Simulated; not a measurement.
# How long does CCSD(T) take for C2HS?

C2HS has 4 atoms, and is taken here as neutral and with spin multiplicity 2. A run at the CCSD(T)/def2-TZVPP level (118 basis functions) took 53 s, on 2 threads of an Intel Xeon Platinum 8259CL (Cascade Lake). Every run below took under a minute.

Neighbour distances: C–S 1.64 Å, S–H 1.41 Å. Single points, computed with an electronic-structure code. Settings: def2-TZVPP (118 functions); unrestricted. Each run used 2 threads of an Intel Xeon Platinum 8259CL (Cascade Lake).
- PBE-D4: 2.7 s; energy −474.41969 hartree
- r²SCAN-D4: 6.5 s; energy −474.60550 hartree
- B3LYP-D4: 5.5 s; energy −474.68885 hartree
- PBE0-D4: 4.9 s; energy −474.43212 hartree
- ωB97M-V: 22 s; energy −474.60473 hartree
- CCSD(T) (7 frozen orbitals): 53 s; energy −474.02118 hartree, correlation energy −0.52188 hartree

No ratio to PBE-D4 is drawn for the higher levels, because of different settings or searches for a lower state. ⟨S²⟩ of the unrestricted determinant reaches 1.25, against 0.75 for a pure spin state. The T1 diagnostic reaches 0.093, so coupled cluster is less dependable here than usual.

The CCSD(T) run was launched with `dft run in.yaml --threads 2 --pin off --events-out ev --progress --plain --max-ram 4352MiB`.

Times are wall-clock times, each measured once on a shared host, where other jobs can slow it. The times of the program are those of a development build of December 2026. Unless noted, its times include a search for a lower state from other starts. Results belong to these settings; their convergence is not shown here.
